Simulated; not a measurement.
What PBE and CCSD(T) cost for Li9N4

Li9N4 has 13 atoms, and is taken here with a charge of −1 and with spin multiplicity 1. A run at the CCSD(T)/def2-SVPD level (188 basis functions) took 3.5 min, on 4 threads of an Arm Neoverse V1, building on an earlier run.

Neighbour distances: N–N 1.11 to 1.19 Å, Li–N 1.92 to 2.06 Å, Li–Li 2.48 to 3.10 Å. Single points, computed with an electronic-structure code. Settings: no search from other starts; started from an earlier run. Each run used 4 threads of an Arm Neoverse V1.

Method     Basis                       Energy (hartree)  Correlation energy (hartree)  HOMO–LUMO gap (eV)  Wall time  Notes
PBE-D4     def2-TZVPD (301 functions)  −286.44850        –                             0.13                8.0 s      also forces
r²SCAN-D4  def2-TZVPD (301 functions)  −286.70458        –                             0.21                14 s
HF         def2-TZVPD (301 functions)  −284.94156        –                             3.44                13 s
PBE0-D4    def2-TZVPD (301 functions)  −286.44917        –                             1.00                19 s
ωB97X-V    def2-TZVPD (301 functions)  −286.71296        –                             3.64                81 s
PBE-QIDH   def2-TZVPD (301 functions)  −286.41900        –                             –                   18 s       4 frozen orbitals
MP2        def2-TZVPD (301 functions)  −286.17280        −1.23124                      –                   44 s       4 frozen orbitals
CCSD(T)    def2-SVPD (188 functions)   −285.57200        −0.94486                      –                   3.5 min    4 frozen orbitals

No ratio to PBE-D4/def2-TZVPD is drawn for the higher levels, since the runs differ in settings. The highest filled level lies above zero in at least one run, where the extra charge is then held only by the finite basis.

The CCSD(T)/def2-SVPD run was launched with:
    dft run in.yaml --threads 4 --pin off --events-out ev --progress --plain --max-ram 4787MiB

Each time is the wall time of a single run on a host shared with other jobs, which makes it rough. The program was a development build of December 2026, and later builds may differ in speed. The results hold for the settings shown, and need not be converged.
